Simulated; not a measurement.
# B2H2ClF: results and run times by method

B2H2ClF has 6 atoms, and is taken here as neutral and with spin multiplicity 1. A run at the CCSD(T)/def2-TZVPP level (163 basis functions) needed 20 s, on 2 threads of an Intel Xeon Platinum 8375C (Ice Lake). Every run below took under a minute.

Neighbour distances include: B–Cl 1.85 Å, B–F 1.29 Å, B–B 1.52 Å, Cl–H 1.33 Å. Single points, computed with an electronic-structure code. Settings: def2-TZVPP (163 functions). Hardware for each run: 2 threads of an Intel Xeon Platinum 8375C (Ice Lake).
- PBE-D4: 2.1 s; energy −610.58351 hartree
- r²SCAN-D4: 2.8 s; energy −610.83599 hartree
- B3LYP-D4: 2.1 s; energy −610.97337 hartree
- PBE0-D4: 1.9 s; energy −610.62477 hartree, HOMO–LUMO gap 3.66 eV
- ωB97M-V: 6.0 s; energy −610.86508 hartree
- CCSD(T) (8 frozen orbitals): 20 s; energy −610.15910 hartree, correlation energy −0.71031 hartree

At the same numerical settings on the same kind of machine, r²SCAN-D4 took about 1.4 times as long as PBE-D4, ωB97M-V about 2.9 times and CCSD(T) about 9.7 times.

The CCSD(T) run was launched with `dft run in.yaml --threads 2 --pin off --events-out ev --progress --plain --max-ram 4352MiB`.

Times are wall-clock times, each measured once on a host shared with other jobs, which makes it rough. The program was a development build of December 2026, and later builds may differ in speed. Unless noted, its times include a search for a lower state from other starts. Results belong to these settings; their convergence is not shown here.
